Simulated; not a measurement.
# What PBEsol and HSE06 cost for Cd47AlS48

The system is a supercell of composition Cd47AlS48 with a charge of +1 per cell. A run at the HSE06 level (96 atoms, 1×1×1 shifted k mesh) finished in 2.5 min, on one NVIDIA GB300 GPU and 8 threads of an Arm Neoverse V2. Every run below took under five minutes.

Cell: 96 atoms, edges of 12.371, 14.284 and 13.421 Å, angles of 90°, 24.70 Å³ per atom. Single point with forces, populations and analysis of states, run with an electronic-structure code. Settings: plane waves to 420 eV with PAW; a 1×1×1 shifted k mesh; no spin polarisation; symmetry off. HSE06 took 2.5 min on one NVIDIA GB300 GPU and 8 threads of an Arm Neoverse V2. Result: gap 3.06 eV, largest force 0.221 eV/Å.

Starting cell: 96 atoms, edges of 12.371, 14.284 and 13.421 Å, angles of 90°, 24.70 Å³ per atom. Its atoms' positions may differ from those above. Relaxation of the atoms, run with an electronic-structure code. Further output: populations. Settings: plane waves to 420 eV with PAW; a 1×1×1 shifted k mesh; no spin polarisation; symmetry off. PBEsol took 14 s on one NVIDIA GB300 GPU and 8 threads of an Arm Neoverse V2. Result: gap 1.96 eV.

The HSE06 run was launched with `dft run in.yaml --threads 8 --pin off --max-ram 118750MiB --runs-dir r --events-out ev --progress --plain --backend cuda --devices 0,`.

Times are wall-clock times, each measured once on a shared host, where other jobs can slow it. Other jobs may have used the GPU too. The program was a development build of December 2026, and later builds may differ in speed. Gaps lie between the cell's highest filled and lowest empty level on the k mesh. The results hold for the settings shown, and need not be converged.
